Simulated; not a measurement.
What HF and r²SCAN cost for BN2H3F

BN2H3F (SMILES N.[N][B]F) has 7 atoms, and is taken here as neutral and with spin multiplicity 2. A run at the r²SCAN-D4/def2-SVP level (71 basis functions) finished in 1.3 s, on 1 thread of an Intel Xeon 6975P-C (Granite Rapids). Every run below took under ten seconds.

Neighbour distances: B–F 1.31 Å, B–N 1.25 Å, N–H 1.01 Å. No bond of normal length joins BNF and NH3, which come within 2.04 Å. Single points, computed with an electronic-structure code. Settings: unrestricted. Each run used 1 thread of an Intel Xeon 6975P-C (Granite Rapids).

Method     Basis                    Energy (hartree)  Wall time  Notes
r²SCAN-D4  def2-SVP (71 functions)  −235.63536        1.3 s      no search from other starts
HF         STO-3G (23 functions)    −231.52628        0.16 s

No cost ratio is given, since the runs differ in settings.

The r²SCAN-D4/def2-SVP run was launched with:
    dft run input.yaml --threads 1 --pin off --max-ram 2610MiB --events-out events.jsonl --progress --plain --runs-dir runs

Times are wall-clock times, each measured once on a host shared with other jobs, which makes it rough. The program was a development build of December 2026, and later builds may differ in speed. Unless noted, its times include a search for a lower state from other starts. Results belong to these settings; their convergence is not shown here.
